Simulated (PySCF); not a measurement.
# What ωB97X and PBE0 cost for C8H9

C8H9 (SMILES CC1=C=C(C)[CH-]C=C1) has 17 atoms, and is taken here with a charge of −1 and with spin multiplicity 1. A TDDFT calculation at the PBE0/def2-SVPD level (232 basis functions) took 21 s in PySCF, on 1 thread of an AMD EPYC 9R45 (Zen 5). Every run below took under a minute.

Neighbour distances: C–C 1.40 to 1.51 Å, C–H 1.10 to 1.11 Å. TDDFT calculation with polarisability, computed with PySCF 2.14.0 (with in-house routines). Settings: def2-SVPD (232 functions); density fitting. PBE0 (6 singlets) took 21 s on 1 thread of an AMD EPYC 9R45 (Zen 5). Result: lowest singlet excitation 2.96 eV, HOMO–LUMO gap 4.06 eV.

The geometry is the same as above. Single point, run with PySCF 2.14.0 (with in-house routines). Settings: ma-def2-TZVP (334 functions); density fitting; continuum solvent, acetonitrile. ωB97X-D3(BJ) took 24 s on 1 thread of an AMD EPYC 9R45 (Zen 5). Result: energy −310.59003 hartree, HOMO–LUMO gap 8.30 eV.

Times are wall-clock times, each measured once on a host shared with other jobs, which makes it rough. The results hold for the settings shown, and need not be converged.
